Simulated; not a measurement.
# NSO2F at 2 levels of theory: results, times and hardware

NSO2F (SMILES O=NOSF) has 5 atoms, and is taken here as neutral and with spin multiplicity 1. A run at the r²SCAN-D4/def2-SVP level (74 basis functions) took 1.0 s, on 2 threads of an Arm Neoverse V1. Every run below took under ten seconds.

Neighbour distances: S–F 1.65 Å, S–O 1.59 Å, N–O 1.16 to 1.50 Å. Single points, run with an electronic-structure code. Each one ran with 2 threads of an Arm Neoverse V1.

| Method | Basis | Energy (hartree) | Wall time | Notes |
| --- | --- | --- | --- | --- |
| r²SCAN-D4 | def2-SVP (74 functions) | −702.55155 | 1.0 s | no search from other starts |
| HF | STO-3G (29 functions) | −692.49114 | 0.10 s |  |

No cost ratio is given, since the runs differ in settings.

The r²SCAN-D4/def2-SVP run was launched with `dft run input.yaml --threads 2 --pin off --max-ram 4350MiB --events-out events.jsonl --progress --plain --runs-dir runs`.

Times are wall-clock times, each measured once on a shared host, where other jobs can slow it. The times of the program are those of a development build of December 2026. Unless noted, its times include a search for a lower state from other starts. The results hold for the settings shown, and need not be converged.
